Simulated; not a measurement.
# What r²SCAN and CCSD(T) cost for C3H7FOSi

C3H7FOSi (SMILES C[Si](C)(F)C=O) has 13 atoms, and is taken here as neutral and with spin multiplicity 1. A run at the CCSD(T)/def2-SVP level (123 basis functions) needed 11 s, on 2 threads of an Intel Xeon 6975P-C (Granite Rapids). Every run below took under a minute.

Neighbour distances: Si–F 1.64 Å, Si–C 1.87 to 1.93 Å, C–O 1.21 Å, C–H 1.10 to 1.13 Å. Single points, computed with an electronic-structure code. Each one ran with 2 threads of an Intel Xeon 6975P-C (Granite Rapids).

| Method | Basis | Energy (hartree) | Correlation energy (hartree) | Wall time | Notes |
| --- | --- | --- | --- | --- | --- |
| MP2 | def2-TZVPP (295 functions) | −582.23055 | −1.10678 | 9.9 s | 10 frozen orbitals |
| CCSD(T) | def2-SVP (123 functions) | −581.61678 | −0.95377 | 11 s | 10 frozen orbitals |

No cost ratio is given, since the runs differ in settings.

Another geometry was used too. Neighbour distances: Si–F 1.63 Å, Si–C 1.89 to 1.92 Å, C–O 1.20 Å, C–H 1.09 to 1.11 Å. Single point, run with an electronic-structure code. Settings: def2-SVP (123 functions); no search from other starts. r²SCAN-D4 took 1.7 s on 2 threads of an Intel Xeon 6975P-C (Granite Rapids). Result: energy −582.65928 hartree, HOMO–LUMO gap 3.18 eV.

The CCSD(T)/def2-SVP run was launched with `dft run input.yaml --threads 2 --pin off --max-ram 5220MiB --events-out events.jsonl --progress --plain --runs-dir runs`.

Each time is the wall time of a single run on a host shared with other jobs, which makes it rough. The times of the program are those of a development build of December 2026. Unless noted, its times include a search for a lower state from other starts. Results belong to these settings; their convergence is not shown here.
